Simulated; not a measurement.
# What r²SCAN and B3LYP cost for BHBrCl2F

BHBrCl2F has 6 atoms, and is taken here as neutral and with spin multiplicity 1. A geometry optimisation at the B3LYP-D4/def2-SVP level (101 basis functions) finished in 17 s, on 2 threads of an Arm Neoverse V2. Every run below took under a minute.

Neighbour distances at the start: B–Br 2.01 Å, B–Cl 1.74 Å, B–F 1.31 Å, Cl–H 1.33 Å. No bond of normal length joins BBrClF and HCl, which come within 2.75 Å. Geometry optimisation, computed with an electronic-structure code. Settings: def2-SVP (101 functions). B3LYP-D4 took 17 s on 2 threads of an Arm Neoverse V2. Result: energy −3619.35984 hartree, dipole 1.07 D.

Neighbour distances at the start: B–Br 2.00 Å, B–Cl 1.74 Å, B–F 1.31 Å, Cl–H 1.33 Å. No bond of normal length joins BBrClF and HCl, which come within 2.75 Å. Geometry optimisation, run with an electronic-structure code. Settings: def2-SVP (101 functions). r²SCAN-D4 took 12 s on 4 threads of an Arm Neoverse V2. Result: energy −3619.17404 hartree, dipole 1.09 D.

The B3LYP-D4 run was launched with `dft run input.yaml --threads 2 --pin off --max-ram 3072MiB --backend cpu --events-out ev --progress --plain --runs-dir out`.

Times are wall-clock times, each measured once on a shared host, where other jobs can slow it. The program was a development build of December 2026, and later builds may differ in speed. Unless noted, its times include a search for a lower state from other starts. The results hold for the settings shown, and need not be converged.
